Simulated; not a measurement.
# Li2CdPb at 2 levels of theory: results, times and hardware

The system is a crystal of composition Li2CdPb. A relaxation of cell and atoms at the r²SCAN level (4 atoms, 12×12×12 k mesh) took 53 s, on 1 thread of an Arm Neoverse V1. Every run below took under a minute.

Starting cell: 4 atoms, space group Fm-3m, edges of 4.802 Å, angles of 60°, 19.58 Å³ per atom. Relaxations of cell and atoms, run with an electronic-structure code. Settings: a 12×12×12 k mesh; no spin polarisation. Each one ran with 1 thread of an Arm Neoverse V1.

| Method | Basis | Relaxed volume (Å³/atom) | Gap (eV) | Wall time |
| --- | --- | --- | --- | --- |
| PBE | PAW, 420 eV | 20.25 | none | 34 s |
| r²SCAN | PAW, 500 eV | 19.67 | none | 53 s |

No ratio is drawn from the two times, since the runs differ in settings.

The r²SCAN run was launched with `dft run input.yaml --threads 1 --pin off --max-ram 2560MiB --backend cpu --events-out ev --progress --plain --runs-dir out`.

Each time is the wall time of a single run on a shared host, where other jobs can slow it. The program was a development build of December 2026, and later builds may differ in speed. Results belong to these settings; their convergence is not shown here.
